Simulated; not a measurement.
What r²SCAN and CCSD(T) cost for C5H5FN2

C5H5FN2 (SMILES C=Cc1nc[nH]c1F) has 13 atoms, and is taken here as neutral and with spin multiplicity 1. A run at the CCSD(T)/def2-SVP level (137 basis functions) finished in 72 s, on 2 threads of an Arm Neoverse V1.

Neighbour distances include: C–F 1.32 Å, C–N 1.31 to 1.38 Å, C–C 1.34 to 1.45 Å, N–H 1.01 Å. Single points, computed with an electronic-structure code. Each run used 2 threads of an Arm Neoverse V1.

Method   Basis                       Energy (hartree)  Correlation energy (hartree)  Wall time  Notes
MP2      def2-TZVPP (318 functions)  −402.13487        −1.43336                      20 s       8 frozen orbitals
CCSD(T)  def2-SVP (137 functions)    −401.48051        −1.24020                      72 s       8 frozen orbitals

No ratio is drawn from the two times, since the runs differ in settings.

Another geometry was used too. Neighbour distances include: C–F 1.33 Å, C–N 1.30 to 1.37 Å, C–C 1.33 to 1.45 Å, N–H 1.01 Å. Single point, computed with an electronic-structure code. Settings: def2-SVP (137 functions); no search from other starts. r²SCAN-D4 took 2.9 s on 2 threads of an Arm Neoverse V2. Result: energy −402.33909 hartree, HOMO–LUMO gap 4.30 eV.

The CCSD(T)/def2-SVP run was launched with:
    dft run input.yaml --threads 2 --pin off --max-ram 5220MiB --events-out events.jsonl --progress --plain --runs-dir runs

Each time is the wall time of a single run on a host shared with other jobs, which makes it rough. The program was a development build of December 2026, and later builds may differ in speed. Unless noted, its times include a search for a lower state from other starts. The results hold for the settings shown, and need not be converged.
